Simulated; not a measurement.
# What PBEsol and HSE06 cost for Sn5Ge27

The system is an interface cell of composition Sn5Ge27. A run at the HSE06 level (32 atoms, 4×4×1 k mesh) needed 63 s, on one NVIDIA GB300 GPU and 8 threads of an Arm Neoverse V2. Every run below took under five minutes.

Cell: 32 atoms, edges of 4.013, 4.013 and 47.942 Å, angles of 90°. Single point with forces, populations and analysis of states, run with an electronic-structure code. Settings: plane waves to 420 eV with PAW; a 4×4×1 k mesh; no spin polarisation. HSE06 took 63 s on one NVIDIA GB300 GPU and 8 threads of an Arm Neoverse V2. Result: no gap, largest force 0.122 eV/Å.

Another structure of this composition, at the start: 32 atoms, edges of 4.013, 4.013 and 47.295 Å, angles of 90°. Relaxation of the atoms and part of the cell, computed with an electronic-structure code. Further output: populations. Settings: plane waves to 420 eV with PAW; a 6×6×1 k mesh; no spin polarisation. PBEsol took 34 s on one NVIDIA GB300 GPU and 8 threads of an Arm Neoverse V2. Result: no gap.

The HSE06 run was launched with `dft run in.yaml --threads 8 --pin off --max-ram 118750MiB --runs-dir r --events-out ev --progress --plain --backend cuda --devices 0,`.

Times are wall-clock times, each measured once on a shared host, where other jobs can slow it. Other jobs may have used the GPU too. The program was a development build of December 2026, and later builds may differ in speed. Results belong to these settings; their convergence is not shown here.
